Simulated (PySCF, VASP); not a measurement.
# SiBr2 at 5 levels of theory: results, times and hardware

The system is SiBr2 in a periodic box. A run at the G₀W₀@PBE0 level (3 atoms, 1×1×1 k mesh) finished in PySCF, on 2 threads of an Intel Xeon at 2.7 GHz, building on an earlier run.

Cell: 3 atoms, edges of 11.000, 13.000 and 11.000 Å, angles of 90°. Single points, computed with PySCF 2.14.0. Settings: Gaussian basis pob-tzvp-rev2 (all-electron); a 1×1×1 k mesh; no spin polarisation; integrals read from an earlier run. Hardware for each run: 2 threads of an Intel Xeon at 2.7 GHz.
- RPA@PBE (23 frozen bands): correlation energy −7.882 eV/atom
- G₀W₀@PBE0 (23 frozen bands): gap 8.38 eV

The 8.38 eV of G₀W₀@PBE0 is a quasiparticle gap; its starting point has 4.50 eV.

The cell is the same as above. Single points with forces and stress, computed with VASP 6.6.1. Settings: plane waves to 520 eV with PAW (Br, Si); a 1×1×1 k mesh; no spin polarisation. Hardware for each run: 1 MPI rank on an Intel Xeon Platinum 8488C (Sapphire Rapids).
- PBE: 3.3 min; gap 2.72 eV, largest force 0.257 eV/Å
- SCAN-D4: 18 min; gap 2.98 eV, largest force 0.090 eV/Å
- r²SCAN0: 17 min; gap 4.66 eV, largest force 0.261 eV/Å

At the same numerical settings on the same kind of machine, r²SCAN0 took about as long as SCAN-D4. From PBE to r²SCAN0 the gap goes from 2.72 to 4.66 eV. The time of r²SCAN0 includes a first step with PBE, which took 2.6 min.

The G₀W₀@PBE0 run was launched with `OMP_NUM_THREADS=2 python -u run.py > log`.

Times are wall-clock times, each measured once on a host shared with other jobs, which makes it rough. Gaps lie between the cell's highest filled and lowest empty level on the k mesh. Results belong to these settings; their convergence is not shown here.
